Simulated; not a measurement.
# The cost of calculations on GaSiO

GaSiO has 3 atoms, and is taken here with a charge of +1 and with spin multiplicity 5, which need not be its ground state. A run at the CCSDT(Q)/cc-pVDZ level (59 basis functions) needed 1.9 min, on 1 thread of an AMD EPYC.

Neighbour distances: Ga–Si 2.33 Å, Ga–O 1.67 Å. Single points, run with an electronic-structure code. Settings: cc-pVDZ (59 functions). Each one ran with 1 thread of an AMD EPYC.

| Method | Energy (hartree) | Correlation energy (hartree) | Wall time | Notes |
| --- | --- | --- | --- | --- |
| BLYP | −2289.12113 | – | 22 s | unrestricted |
| PBE | −2288.53990 | – | 24 s | unrestricted |
| r²SCAN | −2288.98402 | – | 50 s | unrestricted; also forces |
| HF | −2286.62794 | – | 6.0 s | unrestricted |
| B3LYP | −2289.11436 | – | 12 s | unrestricted |
| PBE0 | −2288.60405 | – | 16 s | unrestricted; also forces |
| ωB97M-V | −2288.90984 | – | 53 s | unrestricted; also forces |
| PBE-QIDH | −2288.08302 | – | 11 s | 20 frozen orbitals; unrestricted |
| MP2 | −2286.84479 | −0.21685 | 11 s | 20 frozen orbitals; unrestricted |
| RPA@PBE | −2286.99437 | −0.41524 | 36 s | 20 frozen orbitals; unrestricted |
| SC-NEVPT2(4,9) | −2286.84488 | – | 86 s | frozen core; restricted open-shell |
| CCSD(T) | −2286.88290 | −0.25496 | 38 s | 20 frozen orbitals; unrestricted; also forces |
| CCSDT(Q) | −2286.88542 | −0.25748 | 1.9 min | 20 frozen orbitals; unrestricted |

No ratio to PBE is drawn for the higher levels, because of different settings or searches for a lower state. CCSDT(Q) lies 2.52 millihartree below CCSD(T). A busy host probably lengthened the run of MP2.

The CCSDT(Q) run was launched with `dft run in.yaml --threads 1 --pin off --events-out ev --progress --plain --max-ram 2393MiB`.

Each time is the wall time of a single run on a host shared with other jobs, which makes it rough. The times of the program are those of a development build of December 2026. Unless noted, its times include a search for a lower state from other starts. Results belong to these settings; their convergence is not shown here.
